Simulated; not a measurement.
The cost of calculations on C3H8B2

C3H8B2 (SMILES BC1CC1B) has 13 atoms, and is taken here as neutral and with spin multiplicity 1. A run at the CCSD(T)/def2-SVP level (110 basis functions) finished in 17 s, on 2 threads of an Arm Neoverse N1.

Neighbour distances: C–C 1.51 to 1.60 Å, B–C 1.54 Å, C–H 1.09 to 1.10 Å, B–H 1.21 Å. Single points, run with an electronic-structure code. Hardware for each run: 2 threads of an Arm Neoverse N1.

Method   Basis                       Energy (hartree)  Correlation energy (hartree)  Wall time  Notes
MP2      def2-TZVPP (267 functions)  −168.32782        −0.70554                      11 s       5 frozen orbitals
CCSD(T)  def2-SVP (110 functions)    −168.10404        −0.66184                      17 s       5 frozen orbitals

No cost ratio is given, since the runs differ in settings.

Another geometry was used too. Neighbour distances: C–C 1.50 to 1.56 Å, B–C 1.54 Å, C–H 1.08 Å, B–H 1.17 Å. Single point, computed with an electronic-structure code. Settings: def2-SVP (110 functions); no search from other starts. r²SCAN-D4 took 3.6 s on 2 threads of an Arm Neoverse N1. Result: energy −168.51880 hartree, HOMO–LUMO gap 5.12 eV.

The CCSD(T)/def2-SVP run was launched with:
    dft run input.yaml --threads 2 --pin off --max-ram 5220MiB --events-out events.jsonl --progress --plain --runs-dir runs

Times are wall-clock times, each measured once on a host shared with other jobs, which makes it rough. The times of the program are those of a development build of December 2026. Unless noted, its times include a search for a lower state from other starts. Results belong to these settings; their convergence is not shown here.
